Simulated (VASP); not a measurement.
In at 2 levels of theory: results, times and hardware

The system is a crystal of composition In. A relaxation of cell and atoms at the r²SCAN level (1 atom, 7×7×7 k mesh) needed 62 s in VASP, with 1 MPI rank on an Intel Xeon Platinum 8481C (Sapphire Rapids). Every run below took under five minutes.

Starting cell: 1 atom, space group Pm-3m, edges of 3.060 Å, angles of 90°, 28.65 Å³ per atom. Relaxations of cell and atoms, run with VASP 6.6.1. Settings: a 7×7×7 k mesh; no spin polarisation. Each run used 1 MPI rank on an Intel Xeon Platinum 8481C (Sapphire Rapids).

Method  Basis               Relaxed volume (Å³/atom)  Gap (eV)  Wall time
PBEsol  PAW (In_d), 500 eV  26.87                     none      16 s
r²SCAN  PAW (In_d), 550 eV  27.66                     none      62 s

No ratio is drawn from the two times, since the runs differ in settings. The time of r²SCAN includes a first relaxation with PBE, which took 13 s.

Each step of the r²SCAN run was launched with:
    mpirun -np 1 vasp_std > vasp.out

Each time is the wall time of a single run on a shared host, where other jobs can slow it. Results belong to these settings; their convergence is not shown here.
